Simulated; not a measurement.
# The cost of calculations on C2H7BrOSi

C2H7BrOSi (SMILES C[SiH](O)CBr) has 12 atoms, and is taken here as neutral and with spin multiplicity 1. A run at the CCSD(T)/def2-SVP level (127 basis functions) needed 26 s, on 2 threads of an Arm Neoverse V2. Every run below took under a minute.

Neighbour distances include: C–Br 1.98 Å, Si–O 1.68 Å, Si–C 1.87 to 1.91 Å, Si–H 1.51 Å. Single points, run with an electronic-structure code. Hardware for each run: 2 threads of an Arm Neoverse V2.
- MP2 (def2-TZVPP, 281 functions; 17 frozen orbitals): 9.6 s; energy −3017.16377 hartree, correlation energy −0.99546 hartree
- CCSD(T) (def2-SVP, 127 functions; 17 frozen orbitals): 26 s; energy −3016.43242 hartree, correlation energy −0.87374 hartree

No ratio is drawn from the two times, since the runs differ in settings.

Another geometry was used too. Neighbour distances include: C–Br 1.96 Å, Si–O 1.62 Å, Si–C 1.89 to 1.92 Å, Si–H 1.47 Å. Single point, computed with an electronic-structure code. Settings: def2-SVP (127 functions); no search from other starts. r²SCAN-D4 took 2.7 s on 2 threads of an Arm Neoverse V2. Result: energy −3018.71427 hartree, HOMO–LUMO gap 5.76 eV.

The CCSD(T)/def2-SVP run was launched with `dft run input.yaml --threads 2 --pin off --max-ram 5220MiB --events-out events.jsonl --progress --plain --runs-dir runs`.

Times are wall-clock times, each measured once on a host shared with other jobs, which makes it rough. The program was a development build of December 2026, and later builds may differ in speed. Unless noted, its times include a search for a lower state from other starts. The results hold for the settings shown, and need not be converged.
